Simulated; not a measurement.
How long does r²SCAN take for CH4KNO?

CH4KNO (SMILES N=C[OH+][KH-]) has 8 atoms, and is taken here as neutral and with spin multiplicity 1. A run at the r²SCAN-D4/def2-SVP level (86 basis functions) took 2.7 s, on 2 threads of an Intel Xeon at 2.5 GHz (Skylake/Cascade Lake).

Neighbour distances include: K–O 3.18 Å, C–O 1.36 Å, C–N 1.24 Å, K–H 1.79 Å. Single points, computed with an electronic-structure code. Hardware for each run: 2 threads of an Intel Xeon at 2.5 GHz (Skylake/Cascade Lake).

Method     Basis                    Energy (hartree)  Wall time  Notes
r²SCAN-D4  def2-SVP (86 functions)  −769.98492        2.7 s      no search from other starts
HF         STO-3G (32 functions)    −760.23564        0.34 s

No ratio is drawn from the two times, since the runs differ in settings.

The r²SCAN-D4/def2-SVP run was launched with:
    dft run input.yaml --threads 2 --pin off --max-ram 4350MiB --events-out events.jsonl --progress --plain --runs-dir runs

Each time is the wall time of a single run on a shared host, where other jobs can slow it. The program was a development build of December 2026, and later builds may differ in speed. Unless noted, its times include a search for a lower state from other starts. The results hold for the settings shown, and need not be converged.
